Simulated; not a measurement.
What PBE and CCSD(T) cost for HfH3O2Cl3

HfH3O2Cl3 has 9 atoms, and is taken here as neutral and with spin multiplicity 1. A run at the CCSD(T)/def2-TZVPP level (286 basis functions) took 8.5 s, on one NVIDIA H100 GPU and 4 threads of an AMD EPYC 7R13 (Zen 3). Every run below took under a minute.

Neighbour distances: Hf–Cl 2.35 to 2.38 Å, Hf–O 1.95 to 2.35 Å, O–H 0.96 to 0.97 Å. The geometry need not be a minimum. Single points, computed with an electronic-structure code. Settings: core potential.

Method     Basis                       Energy (hartree)  Correlation energy (hartree)  HOMO–LUMO gap (eV)  Wall time  Hardware                                            Notes
LDA        def2-TZVPP (286 functions)  −1575.67998       –                             –                   1.7 s      4 threads, AMD EPYC 7R13 (Zen 3)
PBE-D4     def2-TZVPP (286 functions)  −1580.63886       –                             –                   2.7 s      4 threads, AMD EPYC 7R13 (Zen 3)
B97M-V     def2-TZVPP (286 functions)  −1580.94735       –                             –                   11 s       4 threads, AMD EPYC 7R13 (Zen 3)
r²SCAN-D4  def2-TZVPP (286 functions)  −1581.20536       –                             –                   5.5 s      4 threads, AMD EPYC 7R13 (Zen 3)
B3LYP-D4   def2-TZVPP (286 functions)  −1581.41329       –                             –                   5.5 s      4 threads, AMD EPYC 7R13 (Zen 3)
PBE0-D4    def2-TZVPP (286 functions)  −1580.71617       –                             7.48                4.9 s      4 threads, AMD EPYC 7R13 (Zen 3)
ωB97M-V    def2-TZVPP (286 functions)  −1581.14863       –                             –                   13 s       4 threads, AMD EPYC 7R13 (Zen 3)
PBE-QIDH   def2-TZVPP (286 functions)  −1580.36779       –                             –                   9.0 s      4 threads, AMD EPYC 7R13 (Zen 3)                    17 frozen orbitals
MP2        def2-QZVPP (495 functions)  −1579.50569       −1.53687                      –                   6.5 s      1 × NVIDIA H100 + 4 threads, AMD EPYC 7R13 (Zen 3)  17 frozen orbitals
RPA@PBE    def2-TZVPP (286 functions)  −1579.98874       −2.15420                      –                   8.0 s      4 threads, AMD EPYC 7R13 (Zen 3)                    17 frozen orbitals
CCSD(T)    def2-TZVPP (286 functions)  −1579.41315       −1.48966                      –                   8.5 s      1 × NVIDIA H100 + 4 threads, AMD EPYC 7R13 (Zen 3)  17 frozen orbitals

On like hardware and at like settings, ωB97M-V/def2-TZVPP took about 4.6 times as long as PBE-D4/def2-TZVPP, PBE-QIDH/def2-TZVPP about 3.3 times and RPA@PBE/def2-TZVPP about 3.0 times. No ratio to PBE-D4/def2-TZVPP is drawn for MP2/def2-QZVPP or CCSD(T)/def2-TZVPP, since the runs differ in hardware or settings.

Neighbour distances at the start: Hf–Cl 2.34 to 2.44 Å, Hf–O 1.95 to 2.31 Å, O–H 0.96 Å. Geometry optimisation, computed with an electronic-structure code. Settings: def2-TZVP (231 functions); core potential. PBE0-D4 took 31 s on one NVIDIA H100 GPU and 4 threads of an AMD EPYC 7R13 (Zen 3). Result: energy −1580.70768 hartree, dipole 4.83 D.

The CCSD(T)/def2-TZVPP run was launched with:
    dft run in.yaml --threads 4 --pin off --events-out ev --progress --plain --max-ram 66560MiB --backend cuda --devices 0, --max-vram 37GiB

Each time is the wall time of a single run on a shared host, where other jobs can slow it. Other jobs may have used the GPU too. The program was a development build of December 2026, and later builds may differ in speed. Unless noted, its times include a search for a lower state from other starts. The results hold for the settings shown, and need not be converged.
